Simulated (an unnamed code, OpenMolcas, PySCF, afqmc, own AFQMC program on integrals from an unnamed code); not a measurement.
# BNH3 at 17 levels of theory: results, times and hardware

BNH3 has 5 atoms, and is taken here with a charge of +1 and with spin multiplicity 1. A run at the AFQMC/CISD/cc-pVTZ level (102 basis functions) finished in afqmc, on one NVIDIA H100 GPU and 2 threads of an AMD EPYC 7R13 (Zen 3), building on an earlier run.

Neighbour distances: B–N 1.37 Å, N–H 1.01 Å, B–H 1.20 Å. Single points, run with the unnamed code.

| Method | Basis | Energy (hartree) | Correlation energy (hartree) | HOMO–LUMO gap (eV) | Wall time | Hardware | Notes |
| --- | --- | --- | --- | --- | --- | --- | --- |
| PBE | cc-pVDZ (43 functions) | −80.95388 | – | 3.43 | 0.45 s | 1 thread, Arm Neoverse V1 |  |
| revPBE | cc-pVDZ (43 functions) | −81.04721 | – | – | 0.45 s | 1 thread, Arm Neoverse V1 |  |
| B97M-V | cc-pVDZ (43 functions) | −81.06924 | – | – | 2.4 s | 1 thread, Arm Neoverse V1 |  |
| r²SCAN | cc-pVDZ (43 functions) | −81.01671 | – | – | 1.3 s | 1 thread, Arm Neoverse V1 | also forces |
| HF | 6-31G* (36 functions) | −80.56718 | – | 13.05 | 0.15 s | 1 thread, Arm Neoverse V1 |  |
| B3LYP | cc-pVDZ (43 functions) | −81.07400 | – | – | 0.54 s | 1 thread, Arm Neoverse V1 |  |
| PBE0 | cc-pVDZ (43 functions) | −80.96509 | – | 5.90 | 0.66 s | 1 thread, Arm Neoverse V1 | also forces |
| ωB97M-V | cc-pVDZ (43 functions) | −81.03098 | – | 10.48 | 2.4 s | 1 thread, Arm Neoverse V1 | also forces |
| B2PLYP | cc-pVDZ (43 functions) | −80.98376 | – | – | 0.75 s | 1 thread, Arm Neoverse V1 | 2 frozen orbitals |
| MP2 | cc-pVDZ (43 functions) | −80.81224 | −0.23437 | – | 0.33 s | 1 thread, Arm Neoverse V1 | 2 frozen orbitals; unrestricted |
| RPA@PBE | cc-pVDZ (43 functions) | −80.96158 | −0.39817 | – | 0.84 s | 1 thread, Arm Neoverse V1 | 2 frozen orbitals |
| CCSD(T) | cc-pVDZ (43 functions) | −80.84217 | −0.26430 | – | 0.93 s | 1 thread, Arm Neoverse V1 | 2 frozen orbitals; also forces |
| CCSD(T) | def2-TZVPP (104 functions) | −80.92124 | −0.31691 | – | 2.0 s | 1 × NVIDIA H100 + 1 thread, AMD EPYC 7R13 (Zen 3) | 2 frozen orbitals |
| CCSD(T) | def2-QZVPP (204 functions) | −80.94246 | −0.33434 | – | 28 s | 1 thread, Arm Neoverse V1 | 2 frozen orbitals |
| BCCD(T) | cc-pVDZ (43 functions) | −80.84214 | −0.26427 | – | 0.51 s | 1 thread, Arm Neoverse V1 | 2 frozen orbitals |
| CCSDT(Q) | cc-pVDZ (43 functions) | −80.84337 | −0.26549 | – | 6.0 s | 1 thread, Arm Neoverse V1 | 2 frozen orbitals |

At the same numerical settings on the same kind of machine, CCSDT(Q)/cc-pVDZ took about 2.5 times as long as B97M-V/cc-pVDZ. No ratio to B97M-V/cc-pVDZ is drawn for the other higher levels, because of different hardware or settings or a very short run. CCSDT(Q)/cc-pVDZ lies 1.20 millihartree below CCSD(T)/cc-pVDZ.

The geometry is the same as above. Single point, run with afqmc (an in-house AFQMC program). Settings: cc-pVTZ (102 functions); 10 correlated electrons; integrals made beforehand. AFQMC/CISD (phaseless, with the CISD trial state; statistical error 0.18 millihartree) result: energy −80.92067 hartree.

Another geometry was used too. Neighbour distances: B–N 1.37 Å, N–H 1.01 to 1.02 Å, B–H 1.17 Å. Single points, run with OpenMolcas 26.06. Settings: STO-3G (13 functions). Each one ran with 1 thread of an AMD EPYC 7R43 (Zen 3).

| Method | Energy (hartree) | Correlation energy (hartree) | HOMO–LUMO gap (eV) | Notes |
| --- | --- | --- | --- | --- |
| PBE | −79.93739 | – | 3.39 |  |
| r²SCAN | −80.00638 | – | 4.16 |  |
| HF | −79.57519 | – | 14.06 |  |
| B3LYP | −80.05290 | – | 5.43 |  |
| B2PLYP | −79.92719 | – | – | 2 frozen orbitals |
| MP2 | −79.67211 | −0.09691 | – | 2 frozen orbitals |
| CISD | −79.69148 | −0.11629 | – | 2 frozen orbitals |
| CCSD(T) | −79.70093 | −0.12573 | – | 2 frozen orbitals |

MP2 gives 77 % of the correlation energy of CCSD(T).

Another geometry was used too. Neighbour distances: B–N 1.32 Å, N–H 1.03 Å, B–H 1.19 Å. Single points, run with PySCF 2.14.0 (with in-house routines). Each one ran with 1 thread of an Arm Neoverse V2.

| Method | Basis | Energy (hartree) | Correlation energy (hartree) | HOMO–LUMO gap (eV) | Notes |
| --- | --- | --- | --- | --- | --- |
| HF | ma-def2-TZVP (88 functions) | −80.64784 | – | 15.44 | density fitting |
| B3LYP-D3(BJ) | def2-TZVP (80 functions) | −81.14831 | – | 7.57 | density fitting |
| MP2 | ma-def2-TZVP (88 functions) | −80.92343 | −0.27557 | – | 2 frozen orbitals |
| CCSD(T) | ma-def2-TZVP (88 functions) | −80.95337 | −0.30552 | – | 2 frozen orbitals |

No ratio to HF/ma-def2-TZVP is drawn for B3LYP-D3(BJ)/def2-TZVP, MP2/ma-def2-TZVP or CCSD(T)/ma-def2-TZVP, since the runs differ in settings. MP2/ma-def2-TZVP gives 90 % of the correlation energy of CCSD(T)/ma-def2-TZVP.

The AFQMC/CISD/cc-pVTZ run was launched with `afqmc ham --method phaseless --trial cisd --walkers 1000 --populations 20 --least-time 60 --time-step 0.005 --steps-per-block 50 --equilibration-blocks 28 --max-blocks 4000 --target-error 0.00019 --factor-cut 1e-05 --seed 1939 --release-times 0.24,0.51,0.99,1.62,2.4 --release-step 0.03 --release-every 3 --taylor-order 6`.

Each time is the wall time of a single run on a shared host, where other jobs can slow it. Other jobs may have used the GPU too. The times of the unnamed code are those of a development build of December 2026. Unless noted, its times include a search for a lower state from other starts. Results belong to these settings; their convergence is not shown here.
